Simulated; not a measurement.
# Timings for BaCeO3: LDA, r²SCAN and more

The system is a crystal of composition BaCeO3. A run at the r²SCAN level (10 atoms, 6×6×6 k mesh) needed 27 s, on 4 threads of an Intel Xeon Platinum 8259CL (Cascade Lake).

Cell: 10 atoms, space group R-3c, edges of 6.247 Å, angles of 60.5°, 17.45 Å³ per atom. Single points with forces, stress and populations, computed with an electronic-structure code. Settings: a 6×6×6 k mesh; no spin polarisation. Each one ran with 4 threads of an Intel Xeon Platinum 8259CL (Cascade Lake).
- LDA (plane waves to 420 eV with PAW): 5.7 s; gap 2.18 eV, pressure −7.4 GPa, largest force 0.018 eV/Å
- PBEsol (plane waves to 420 eV with PAW): 6.1 s; gap 2.21 eV, pressure −4.4 GPa, largest force 0.018 eV/Å
- r²SCAN (plane waves to 500 eV with PAW; also fields on a grid): 27 s; gap 2.49 eV, pressure −2.0 GPa, largest force 0.061 eV/Å

No ratio to LDA is drawn for r²SCAN, since the runs differ in settings.

The r²SCAN run was launched with `dft run input.yaml --threads 4 --pin off --max-ram 8192MiB --backend cpu --events-out ev --progress --plain --runs-dir out`.

Times are wall-clock times, each measured once on a shared host, where other jobs can slow it. The times of the program are those of a development build of December 2026. Gaps are read on the k mesh, which can miss the band edges. Results belong to these settings; their convergence is not shown here.
